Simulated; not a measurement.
# C2HF2Na at 2 levels of theory: results, times and hardware

C2HF2Na has 6 atoms, and is taken here as neutral and with spin multiplicity 1. A run at the r²SCAN-D4/def2-SVP level (76 basis functions) needed 1.4 s, on 2 threads of an Arm Neoverse V1. Every run below took under ten seconds.

Neighbour distances: Na–F 1.75 to 2.78 Å, C–F 1.29 Å, C–C 1.19 Å, C–H 1.05 Å. Single points, run with an electronic-structure code. Each one ran with 2 threads of an Arm Neoverse V1.

| Method | Basis | Energy (hartree) | Wall time | Notes |
| --- | --- | --- | --- | --- |
| r²SCAN-D4 | def2-SVP (76 functions) | −438.26640 | 1.4 s | no search from other starts |
| HF | STO-3G (30 functions) | −431.13840 | 0.12 s |  |

No cost ratio is given, since the runs differ in settings.

The r²SCAN-D4/def2-SVP run was launched with `dft run input.yaml --threads 2 --pin off --max-ram 4350MiB --events-out events.jsonl --progress --plain --runs-dir runs`.

Times are wall-clock times, each measured once on a host shared with other jobs, which makes it rough. The times of the program are those of a development build of December 2026. Unless noted, its times include a search for a lower state from other starts. Results belong to these settings; their convergence is not shown here.
